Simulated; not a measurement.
C2H3FO2Zr: results and run times by method

C2H3FO2Zr (SMILES C#[C][Zr]([OH])([OH])[F]) has 9 atoms, and is taken here as neutral and with spin multiplicity 1. A run at the CCSD(T)/def2-TZVPP level (253 basis functions) took 6.7 min, on 4 threads of an Arm Neoverse V1. Every run below took under ten minutes.

Neighbour distances include: Zr–F 1.91 Å, Zr–O 1.91 Å, Zr–C 2.20 Å, C–C 1.21 Å. Single points, run with an electronic-structure code. Settings: core potential. Each run used 4 threads of an Arm Neoverse V1.

Method      Basis                       Energy (hartree)  Correlation energy (hartree)  HOMO–LUMO gap (eV)  Dipole (D)  Wall time  Notes
BLYP-D4     def2-TZVPP (253 functions)  −375.62362        –                             4.68                –           3.0 s
revPBE-D4   def2-TZVPP (253 functions)  −375.63418        –                             4.77                –           2.7 s
B97M-V      def2-TZVPP (253 functions)  −375.61325        –                             5.15                –           13 s
r²SCAN-D4   def2-TZVPP (253 functions)  −375.54930        –                             5.17                2.94        6.5 s      also forces
HSE06-D4    def2-TZVPP (253 functions)  −375.30090        –                             6.03                –           4.1 s
PBE0-D4     def2-TZVPP (253 functions)  −375.31742        –                             6.81                –           3.9 s
r²SCANh-D4  def2-TZVPP (253 functions)  −375.51125        –                             5.93                –           6.5 s
B2PLYP      def2-TZVPP (253 functions)  −375.39147        –                             –                   –           7.5 s      5 frozen orbitals
MP2         def2-QZVPP (456 functions)  −375.03979        −1.51310                      –                   –           21 s       5 frozen orbitals
RPA@PBE     def2-TZVPP (253 functions)  −375.50019        −2.08206                      –                   –           8.5 s      5 frozen orbitals
CCSD(T)     def2-TZVPP (253 functions)  −374.94748        −1.43983                      –                   –           6.7 min    5 frozen orbitals

With matching settings and hardware, B2PLYP/def2-TZVPP took about 2.5 times as long as BLYP-D4/def2-TZVPP, RPA@PBE/def2-TZVPP about 2.9 times and CCSD(T)/def2-TZVPP about 140 times. No ratio to BLYP-D4/def2-TZVPP is drawn for r²SCAN-D4/def2-TZVPP or MP2/def2-QZVPP, since the runs differ in settings.

The CCSD(T)/def2-TZVPP run was launched with:
    dft run in.yaml --threads 4 --pin off --events-out ev --progress --plain --max-ram 10444MiB

Times are wall-clock times, each measured once on a shared host, where other jobs can slow it. The program was a development build of December 2026, and later builds may differ in speed. Unless noted, its times include a search for a lower state from other starts. The results hold for the settings shown, and need not be converged.
